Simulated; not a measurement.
# Timings for CIF3: LDA, r²SCAN and more

The system is a crystal of composition CIF3. A run at the r²SCAN level (20 atoms, 5×5×2 k mesh) finished in 34 s, on 4 threads of an Arm Neoverse V2. Every run below took under five minutes.

Cell: 20 atoms, space group Cmce, edges of 4.949, 4.949 and 19.877 Å, angles of 90°, 90° and 74°, 23.40 Å³ per atom. Single points with forces, stress and field gradients, computed with an electronic-structure code. Settings: a 5×5×2 k mesh; no spin polarisation. Each one ran with 4 threads of an Arm Neoverse V2.
- LDA (plane waves to 420 eV with PAW; also populations): 18 s; gap 3.55 eV, pressure −1.8 GPa, largest force 0.513 eV/Å
- PBEsol (plane waves to 620 eV with PAW with unfrozen cores): 81 s; gap 3.64 eV, pressure 0.1 GPa, largest force 0.047 eV/Å
- r²SCAN (plane waves to 500 eV with PAW; also populations): 34 s; gap 3.99 eV, pressure −0.3 GPa, largest force 0.155 eV/Å

No ratio to LDA is drawn for r²SCAN, since the runs differ in settings.

The r²SCAN run was launched with `dft run input.yaml --threads 4 --pin off --max-ram 10240MiB --backend cpu --events-out ev --progress --plain --runs-dir out`.

Each time is the wall time of a single run on a host shared with other jobs, which makes it rough. The program was a development build of December 2026, and later builds may differ in speed. Gaps are read on the k mesh, which can miss the band edges. Results belong to these settings; their convergence is not shown here.
